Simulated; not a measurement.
# C5H7FO2S at 2 levels of theory: results, times and hardware

C5H7FO2S (SMILES CS(=O)C1=CC(F)CO1) has 16 atoms, and is taken here as neutral and with spin multiplicity 1. A run at the r²SCAN-D4/def2-SVP level (165 basis functions) finished in 2.9 s, on 4 threads of an Arm Neoverse V1. Every run below took under ten seconds.

Neighbour distances include: S–O 1.46 Å, C–S 1.82 to 1.85 Å, C–F 1.39 Å, C–O 1.36 to 1.43 Å. Single points, computed with an electronic-structure code. Hardware for each run: 4 threads of an Arm Neoverse V1.
- r²SCAN-D4 (def2-SVP, 165 functions; no search from other starts): 2.9 s; energy −842.41597 hartree
- HF (STO-3G, 56 functions): 0.30 s; energy −829.80456 hartree

No cost ratio is given, since the runs differ in settings.

The r²SCAN-D4/def2-SVP run was launched with `dft run input.yaml --threads 4 --pin off --max-ram 7830MiB --events-out events.jsonl --progress --plain --runs-dir runs`.

Each time is the wall time of a single run on a host shared with other jobs, which makes it rough. The program was a development build of December 2026, and later builds may differ in speed. Unless noted, its times include a search for a lower state from other starts. Results belong to these settings; their convergence is not shown here.
